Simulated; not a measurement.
TaW3: results and run times by method

The system is a crystal of composition TaW3. A run at the r²SCAN level (4 atoms, 18×18×18 k mesh) needed 3.2 min, on 1 thread of an Intel Xeon 6975P-C (Granite Rapids).

Cell: 4 atoms, space group R-3m, edges of 5.319 Å, angles of 117°, 16.54 Å³ per atom. Single points with forces and stress, computed with an electronic-structure code. Settings: no spin polarisation. Hardware for each run: 1 thread of an Intel Xeon 6975P-C (Granite Rapids).

Method  Basis        k mesh    Gap (eV)  Pressure (GPa)  Wall time  Notes
LDA     PAW, 420 eV  18×18×18  none      −13.5           2.0 min    also bands on a path, DOS, Bader charges, populations and fields on a grid
PBE     PAW, 420 eV  6×6×6     none      −0.2            2.0 s
r²SCAN  PAW, 500 eV  18×18×18  none      −4.1            3.2 min    also bands on a path, DOS, Bader charges and populations

No ratio to PBE is drawn for r²SCAN, since the runs differ in settings.

The r²SCAN run was launched with:
    dft run input.yaml --threads 1 --pin off --max-ram 3072MiB --backend cpu --events-out ev --progress --plain --runs-dir out

Each time is the wall time of a single run on a host shared with other jobs, which makes it rough. The program was a development build of December 2026, and later builds may differ in speed. Results belong to these settings; their convergence is not shown here.
